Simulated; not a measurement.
# The cost of calculations on AuAs3

The system is a crystal of composition AuAs3. A relaxation of cell and atoms at the r²SCAN level (4 atoms, 12×12×12 k mesh) finished in 3.2 min, on 1 thread of an AMD EPYC (Zen 3). Every run below took under five minutes.

Starting cell: 4 atoms, space group Im-3m, edges of 4.745 Å, angles of 109.5°, 20.56 Å³ per atom. Relaxation of cell and atoms, computed with an electronic-structure code. Settings: plane waves to 500 eV with PAW; a 12×12×12 k mesh; no spin polarisation. r²SCAN took 3.2 min on 1 thread of an AMD EPYC (Zen 3). Result: relaxed volume 19.26 Å³/atom, no gap.

Starting cell: 4 atoms, space group Im-3m, edges of 4.703 Å, angles of 109.5°, 20.02 Å³ per atom. Relaxation of cell and atoms, run with an electronic-structure code. Settings: plane waves to 420 eV with PAW; a 12×12×12 k mesh; no spin polarisation. PBEsol took 65 s on 1 thread of an Arm Neoverse V1. Result: relaxed volume 18.86 Å³/atom, no gap.

The r²SCAN run was launched with `dft run input.yaml --threads 1 --pin off --max-ram 2560MiB --backend cpu --events-out ev --progress --plain --runs-dir out`.

Each time is the wall time of a single run on a host shared with other jobs, which makes it rough. The times of the program are those of a development build of December 2026. Results belong to these settings; their convergence is not shown here.
